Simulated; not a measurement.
# What r²SCAN and CCSD(T) cost for CH3F3SSi

CH3F3SSi (SMILES FCS[SiH](F)F) has 9 atoms, and is taken here as neutral and with spin multiplicity 1. A run at the CCSD(T)/def2-SVP level (107 basis functions) needed 10 s, on 2 threads of an Arm Neoverse V2. Every run below took under a minute.

Neighbour distances include: Si–S 2.12 Å, Si–F 1.61 Å, C–S 1.83 Å, C–F 1.35 Å. Single points, run with an electronic-structure code. Hardware for each run: 2 threads of an Arm Neoverse V2.

| Method | Basis | Energy (hartree) | Correlation energy (hartree) | Wall time | Notes |
| --- | --- | --- | --- | --- | --- |
| MP2 | def2-TZVPP (250 functions) | −1025.93177 | −1.20606 | 5.4 s | 14 frozen orbitals |
| CCSD(T) | def2-SVP (107 functions) | −1025.01226 | −0.97048 | 10 s | 14 frozen orbitals |

No cost ratio is given, since the runs differ in settings.

Another geometry was used too. Neighbour distances include: Si–S 2.13 Å, Si–F 1.59 to 1.60 Å, C–S 1.82 Å, C–F 1.36 Å. Single point, computed with an electronic-structure code. Settings: def2-SVP (107 functions); no search from other starts. r²SCAN-D4 took 2.2 s on 2 threads of an Arm Neoverse V2. Result: energy −1026.57626 hartree, HOMO–LUMO gap 6.11 eV.

The CCSD(T)/def2-SVP run was launched with `dft run input.yaml --threads 2 --pin off --max-ram 5220MiB --events-out events.jsonl --progress --plain --runs-dir runs`.

Times are wall-clock times, each measured once on a host shared with other jobs, which makes it rough. The program was a development build of December 2026, and later builds may differ in speed. Unless noted, its times include a search for a lower state from other starts. The results hold for the settings shown, and need not be converged.
